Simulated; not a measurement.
How long does CCSD(T) take for C3H5BF2S?

C3H5BF2S (SMILES FB(F)SC1CC1) has 12 atoms, and is taken here as neutral and with spin multiplicity 1. A run at the CCSD(T)/def2-SVP level (127 basis functions) needed 30 s, on 2 threads of an Intel Xeon at 2.7 GHz. Every run below took under a minute.

Neighbour distances include: C–S 1.81 Å, B–S 1.81 Å, B–F 1.33 Å, C–C 1.51 Å. Single points, run with an electronic-structure code. Each run used 2 threads of an Intel Xeon at 2.7 GHz.

Method   Basis                       Energy (hartree)  Correlation energy (hartree)  Wall time  Notes
MP2      def2-TZVPP (298 functions)  −739.14334        −1.26347                      12 s       11 frozen orbitals
CCSD(T)  def2-SVP (127 functions)    −738.40514        −1.06768                      30 s       11 frozen orbitals

No cost ratio is given, since the runs differ in settings.

Another geometry was used too. Neighbour distances include: C–S 1.82 Å, B–S 1.78 Å, B–F 1.32 Å, C–C 1.49 to 1.50 Å. Single point, computed with an electronic-structure code. Settings: def2-SVP (127 functions); no search from other starts. r²SCAN-D4 took 2.9 s on 2 threads of an Intel Xeon at 2.7 GHz. Result: energy −739.59572 hartree.

The CCSD(T)/def2-SVP run was launched with:
    dft run input.yaml --threads 2 --pin off --max-ram 4350MiB --events-out events.jsonl --progress --plain --runs-dir runs

Each time is the wall time of a single run on a shared host, where other jobs can slow it. The times of the program are those of a development build of December 2026. Unless noted, its times include a search for a lower state from other starts. Results belong to these settings; their convergence is not shown here.
